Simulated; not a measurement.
# CH5BrOSi: results and run times by method

CH5BrOSi has 9 atoms, and is taken here as neutral and with spin multiplicity 1. A run at the CCSD(T)/def2-TZVPP level (222 basis functions) took 2.0 min, on 4 threads of an Arm Neoverse V1.

Neighbour distances include: Si–Br 2.23 Å, Si–O 1.64 Å, Si–C 1.85 Å, Si–H 1.48 Å. The geometry need not be a minimum. Single points, computed with an electronic-structure code. Each run used 4 threads of an Arm Neoverse V1.

| Method | Basis | Energy (hartree) | Correlation energy (hartree) | HOMO–LUMO gap (eV) | Wall time | Notes |
| --- | --- | --- | --- | --- | --- | --- |
| LDA | def2-TZVPP (222 functions) | −2974.51140 | – | – | 1.1 s |  |
| PBE-D4 | def2-TZVPP (222 functions) | −2979.49043 | – | – | 1.7 s |  |
| B97M-V | def2-TZVPP (222 functions) | −2979.60541 | – | – | 8.5 s |  |
| r²SCAN-D4 | def2-TZVPP (222 functions) | −2980.06328 | – | – | 3.8 s |  |
| HF | STO-3G (42 functions) | −2944.50941 | – | – | 0.15 s |  |
| B3LYP-D4 | def2-TZVPP (222 functions) | −2980.22768 | – | – | 2.5 s |  |
| PBE0-D4 | def2-TZVPP (222 functions) | −2979.61856 | – | 8.70 | 2.8 s |  |
| ωB97M-V | def2-TZVPP (222 functions) | −2979.95077 | – | – | 8.0 s |  |
| B2PLYP | def2-TZVPP (222 functions) | −2979.57287 | – | – | 4.3 s | 16 frozen orbitals |
| MP2 | def2-QZVPP (423 functions) | −2978.41442 | −1.17543 | – | 18 s | 16 frozen orbitals |
| RPA@PBE | def2-TZVPP (222 functions) | −2978.42092 | −1.29790 | – | 3.9 s | 16 frozen orbitals |
| CCSD(T) | def2-TZVPP (222 functions) | −2978.05145 | −0.87675 | – | 2.0 min | 16 frozen orbitals |

With matching settings and hardware, B2PLYP/def2-TZVPP took about 2.5 times as long as PBE-D4/def2-TZVPP, RPA@PBE/def2-TZVPP about 2.3 times and CCSD(T)/def2-TZVPP about 70 times. No ratio to PBE-D4/def2-TZVPP is drawn for MP2/def2-QZVPP, since the runs differ in settings.

The CCSD(T)/def2-TZVPP run was launched with `dft run in.yaml --threads 4 --pin off --events-out ev --progress --plain --max-ram 9574MiB`.

Times are wall-clock times, each measured once on a shared host, where other jobs can slow it. The times of the program are those of a development build of December 2026. Unless noted, its times include a search for a lower state from other starts. Results belong to these settings; their convergence is not shown here.
